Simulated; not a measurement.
# What PBEsol and HSE06 cost for MgB32P32

The system is a supercell of composition MgB32P32. A run at the HSE06 level (65 atoms, 1×1×1 shifted k mesh) needed 3.9 min, on 7 threads of an Arm Neoverse V2.

Cell: 65 atoms, edges of 9.040 Å, angles of 90°, 11.37 Å³ per atom. Single point with forces, populations and analysis of states, computed with an electronic-structure code. Settings: plane waves to 420 eV with PAW; a 1×1×1 shifted k mesh; spin-polarised; symmetry off. HSE06 took 3.9 min on 7 threads of an Arm Neoverse V2. Result: largest force 0.115 eV/Å.

At one k point in this cell, the results of HSE06 may be off.

Starting cell: 65 atoms, edges of 9.040 Å, angles of 90°, 11.37 Å³ per atom. Its atoms' positions may differ from those above. Relaxation of the atoms, computed with an electronic-structure code. Further output: populations. Settings: plane waves to 420 eV with PAW; a 1×1×1 shifted k mesh; no spin polarisation; symmetry off. PBEsol took 23 s on one NVIDIA H100 GPU and 2 threads of an AMD EPYC 7R13 (Zen 3). Result: gap 0.01 eV.

The HSE06 run was launched with `dft run in.yaml --threads 7 --pin off --max-ram 13300MiB --runs-dir r --events-out ev --progress --plain`.

Times are wall-clock times, each measured once on a host shared with other jobs, which makes it rough. Other jobs may have used the GPU too. The times of the program are those of a development build of December 2026. With spin, its times can include a search for a lower state. Gaps lie between the cell's highest filled and lowest empty level on the k mesh. Results belong to these settings; their convergence is not shown here.
